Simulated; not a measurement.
# The cost of calculations on CH4AlFSi

CH4AlFSi has 8 atoms, and is taken here as neutral and with spin multiplicity 1. A run at the CCSD(T)/def2-TZVPP level (202 basis functions) took 17 s, on 2 threads of an AMD EPYC 9R45 (Zen 5). Every run below took under a minute.

Neighbour distances include: Al–Si 2.27 Å, Si–F 1.60 Å, Si–C 1.73 Å, Al–C 1.90 Å. No bond of normal length joins CH2AlFSi and H2, which come within 2.68 Å. Single points, run with an electronic-structure code. Settings: def2-TZVPP (202 functions). Each one ran with 2 threads of an AMD EPYC 9R45 (Zen 5).
- PBE-D4: 0.80 s; energy −671.88083 hartree
- r²SCAN-D4: 1.4 s; energy −672.19313 hartree
- B3LYP-D4: 1.1 s; energy −672.36694 hartree
- PBE0-D4: 1.1 s; energy −671.92950 hartree, HOMO–LUMO gap 5.85 eV
- ωB97M-V: 3.0 s; energy −672.22384 hartree
- CCSD(T) (12 frozen orbitals): 17 s; energy −671.18899 hartree, correlation energy −0.68093 hartree

On like hardware and at like settings, ωB97M-V took about 2.0 times as long as r²SCAN-D4, and CCSD(T) about 11 times.

The CCSD(T) run was launched with `dft run in.yaml --threads 2 --pin off --events-out ev --progress --plain --max-ram 4352MiB`.

Each time is the wall time of a single run on a host shared with other jobs, which makes it rough. The program was a development build of December 2026, and later builds may differ in speed. Unless noted, its times include a search for a lower state from other starts. The results hold for the settings shown, and need not be converged.
